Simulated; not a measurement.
# The cost of calculations on Ti2Si

Ti2Si has 3 atoms, and is taken here as neutral and with spin multiplicity 3, which need not be its ground state. A run at the RPA@PBE/def2-TZVP level (127 basis functions) took 3.8 s, on 4 threads of an Arm Neoverse V2, building on an earlier run. Every run below took under five minutes.

Neighbour distances: Ti–Ti 2.30 Å, Ti–Si 2.35 to 2.38 Å. Single points, run with an electronic-structure code. Settings: def2-TZVP (127 functions); unrestricted; no search from other starts; started from an earlier run. Each run used 4 threads of an Arm Neoverse V2.

| Method | Energy (hartree) | Correlation energy (hartree) | Wall time | Notes |
| --- | --- | --- | --- | --- |
| PBE-D4 | −1987.70840 | – | 3.1 s |  |
| r²SCAN-D4 | −1988.17254 | – | 18 s |  |
| HF | −1985.58461 | – | 12 s |  |
| B3LYP-D4 | −1988.29754 | – | 11 s |  |
| CAM-B3LYP-D4 | −1988.27349 | – | 15 s |  |
| r²SCANh-D4 | −1988.13242 | – | 60 s |  |
| PBE-QIDH | −1987.31309 | – | 74 s | 15 frozen orbitals |
| MP2 | −1986.24109 | −0.65648 | 15 s | 15 frozen orbitals |
| RPA@PBE | −1986.74992 | −1.40604 | 3.8 s | 15 frozen orbitals |

No ratio to PBE-D4 is drawn for the higher levels, because of a start from an earlier run. ⟨S²⟩ of the unrestricted determinant reaches 4.23, against 2.00 for a pure spin state.

The RPA@PBE run was launched with `dft run in.yaml --threads 4 --pin off --events-out ev --progress --plain --max-ram 3916MiB`.

Times are wall-clock times, each measured once on a host shared with other jobs, which makes it rough. The program was a development build of December 2026, and later builds may differ in speed. Results belong to these settings; their convergence is not shown here.
